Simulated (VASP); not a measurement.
# What PBE and r²SCAN cost for MgY

The system is a crystal of composition MgY. A run at the r²SCAN level (6 atoms, 1×1×1 k mesh) took 6.0 min in VASP, with 1 MPI rank on an AMD EPYC 7R43 (Zen 3).

Cell: 6 atoms, space group Amm2, edges of 5.493, 8.940 and 8.940 Å, angles of 22.4°, 90° and 90°, 27.87 Å³ per atom. Single points with forces and stress, run with VASP 6.6.1. Settings: plane waves to 520 eV with PAW (Mg, Y_sv); no spin polarisation. Each run used 1 MPI rank on an AMD EPYC 7R43 (Zen 3).
- PBE (4×4×4 mesh): 9.0 min; no gap, pressure −0.1 GPa, largest force 0.150 eV/Å
- r²SCAN (1×1×1 mesh): 6.0 min; no gap, pressure −0.4 GPa, largest force 0.906 eV/Å

No cost ratio is given, since the runs differ in settings. The time of r²SCAN includes a first step with PBE, which took 77 s. A busy host probably lengthened the runs of PBE and r²SCAN.

Each step of the r²SCAN run was launched with `mpirun -np 1 vasp_gam > vasp.out`.

Each time is the wall time of a single run on a shared host, where other jobs can slow it. The 1×1×1 and 4×4×4 meshes are coarse, and a denser one would cost more. Results belong to these settings; their convergence is not shown here.
